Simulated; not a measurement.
How long does r²SCAN take for NaVSe2?

The system is a crystal of composition NaVSe2. A run at the r²SCAN level (4 atoms, 12×12×12 k mesh) needed 29 s, on 1 thread of an Intel Xeon Platinum 8581C (Emerald Rapids). Every run below took under a minute.

Cell: 4 atoms, space group R-3m, edges of 7.111 Å, angles of 30.7°, 20.76 Å³ per atom. Single points with forces and stress, run with an electronic-structure code.

Method  Basis        k mesh    Gap (eV)  Pressure (GPa)  Largest force (eV/Å)  Net moment (μB)  Wall time  Hardware                                              Notes
LDA     PAW, 420 eV  8×8×8     none      −4.7            0.460                 2.00             19 s       2 threads, Arm Neoverse V2                            spin-polarised; also fields on a grid
PBE     PAW, 420 eV  12×12×12  none      −2.2            0.072                 –                16 s       1 thread, Intel Xeon Platinum 8581C (Emerald Rapids)  no spin polarisation; also fields on a grid
r²SCAN  PAW, 500 eV  12×12×12  none      −3.3            0.084                 –                29 s       1 thread, Intel Xeon Platinum 8581C (Emerald Rapids)  no spin polarisation

No ratio to PBE is drawn for r²SCAN, since the runs differ in settings.

The r²SCAN run was launched with:
    dft run input.yaml --threads 1 --pin off --max-ram 2560MiB --backend cpu --events-out ev --progress --plain --runs-dir out

Each time is the wall time of a single run on a host shared with other jobs, which makes it rough. The program was a development build of December 2026, and later builds may differ in speed. The results hold for the settings shown, and need not be converged.
